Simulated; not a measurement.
# SiSO2: results and run times by method

SiSO2 (SMILES O=[Si]=[O+][S-]) has 4 atoms, and is taken here as neutral and with spin multiplicity 1. A run at the r²SCAN-D4/def2-SVP level (64 basis functions) needed 3.6 s, on 1 thread of an AMD EPYC (Zen 3). Every run below took under ten seconds.

Neighbour distances: S–O 1.68 Å, Si–O 1.50 to 1.55 Å. Single points, computed with an electronic-structure code. Hardware for each run: 1 thread of an AMD EPYC (Zen 3).

| Method | Basis | Energy (hartree) | Wall time | Notes |
| --- | --- | --- | --- | --- |
| r²SCAN-D4 | def2-SVP (64 functions) | −837.57888 | 3.6 s | no search from other starts |
| HF | STO-3G (28 functions) | −826.23526 | 0.69 s |  |

No cost ratio is given, since the runs differ in settings.

The r²SCAN-D4/def2-SVP run was launched with `dft run input.yaml --threads 1 --pin off --max-ram 2610MiB --events-out events.jsonl --progress --plain --runs-dir runs`.

Times are wall-clock times, each measured once on a host shared with other jobs, which makes it rough. The times of the program are those of a development build of December 2026. Unless noted, its times include a search for a lower state from other starts. Results belong to these settings; their convergence is not shown here.
